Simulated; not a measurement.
# Timings for CH5AlNO: HF and r²SCAN

CH5AlNO (SMILES [OH][Al]1[CH2][NH2+]1) has 9 atoms, and is taken here with a charge of +1 and with spin multiplicity 1. A run at the r²SCAN-D4/def2-SVP level (85 basis functions) finished in 1.1 s, on 2 threads of an Arm Neoverse V2. Every run below took under ten seconds.

Neighbour distances include: Al–O 1.61 Å, Al–N 2.01 Å, Al–C 1.95 Å, C–N 1.55 Å. Single points, computed with an electronic-structure code. Each one ran with 2 threads of an Arm Neoverse V2.

| Method | Basis | Energy (hartree) | Wall time | Notes |
| --- | --- | --- | --- | --- |
| r²SCAN-D4 | def2-SVP (85 functions) | −412.97850 | 1.1 s | no search from other starts |
| HF | STO-3G (29 functions) | −406.77818 | 0.08 s |  |

No cost ratio is given, since the runs differ in settings.

The r²SCAN-D4/def2-SVP run was launched with `dft run input.yaml --threads 2 --pin off --max-ram 4350MiB --events-out events.jsonl --progress --plain --runs-dir runs`.

Times are wall-clock times, each measured once on a shared host, where other jobs can slow it. The program was a development build of December 2026, and later builds may differ in speed. Unless noted, its times include a search for a lower state from other starts. The results hold for the settings shown, and need not be converged.
